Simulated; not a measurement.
# What PBE and r²SCAN cost for Sr2Zr2Te

The system is a crystal of composition Sr2Zr2Te. A run at the r²SCAN level (5 atoms, 12×12×12 k mesh) needed 48 s, on 1 thread of an Intel Xeon 6975P-C (Granite Rapids). Every run below took under five minutes.

Cell: 5 atoms, space group I4/mmm, edges of 10.324 Å, angles of 157.7°, 157.7° and 31.8°, 31.70 Å³ per atom. Single points with forces and stress, computed with an electronic-structure code. Settings: a 12×12×12 k mesh; no spin polarisation. Each one ran with 1 thread of an Intel Xeon 6975P-C (Granite Rapids).
- PBE (plane waves to 420 eV with PAW; also bands on a path, DOS, Bader charges, populations and fields on a grid): 1.9 min; no gap, pressure 0.0 GPa, largest force 0.001 eV/Å
- r²SCAN (plane waves to 500 eV with PAW): 48 s; no gap, pressure −0.1 GPa, largest force 0.152 eV/Å

No ratio is drawn from the two times, since the runs differ in settings.

The r²SCAN run was launched with `dft run input.yaml --threads 1 --pin off --max-ram 2560MiB --backend cpu --events-out ev --progress --plain --runs-dir out`.

Times are wall-clock times, each measured once on a shared host, where other jobs can slow it. The times of the program are those of a development build of December 2026. The results hold for the settings shown, and need not be converged.
